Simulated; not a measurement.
# The cost of calculations on Ca32CF63

The system is a supercell of composition Ca32CF63. A run at the HSE06 level (96 atoms, 1×1×1 shifted k mesh) needed 58 s, on one NVIDIA GB200 GPU and 8 threads of an Arm Neoverse V2. Every run below took under a minute.

Cell: 96 atoms, edges of 10.843 Å, angles of 90°, 13.28 Å³ per atom. Single point with forces, populations and analysis of states, computed with an electronic-structure code. Settings: plane waves to 420 eV with PAW; a 1×1×1 shifted k mesh; spin-polarised; symmetry off. HSE06 took 58 s on one NVIDIA GB200 GPU and 8 threads of an Arm Neoverse V2. Result: gap 4.59 eV, largest force 0.016 eV/Å, net moment 3.00 μB.

Starting cell: 96 atoms, edges of 10.843 Å, angles of 90°, 13.28 Å³ per atom. Its atoms' positions may differ from those above. Relaxation of the atoms, computed with an electronic-structure code. Further output: populations. Settings: plane waves to 420 eV with PAW; a 1×1×1 shifted k mesh; spin-polarised; symmetry off. PBEsol took 5.8 s on one NVIDIA GB200 GPU and 8 threads of an Arm Neoverse V2. Result: gap 2.56 eV, net moment 3.00 μB.

The HSE06 run was launched with `dft run in.yaml --threads 8 --pin off --max-ram 118750MiB --runs-dir r --events-out ev --progress --plain --backend cuda --devices 0, --max-vram 170GiB`.

Each time is the wall time of a single run on a host shared with other jobs, which makes it rough. Other jobs may have used the GPU too. The program was a development build of December 2026, and later builds may differ in speed. With spin, its times can include a search for a lower state. Gaps lie between the cell's highest filled and lowest empty level on the k mesh. The results hold for the settings shown, and need not be converged.
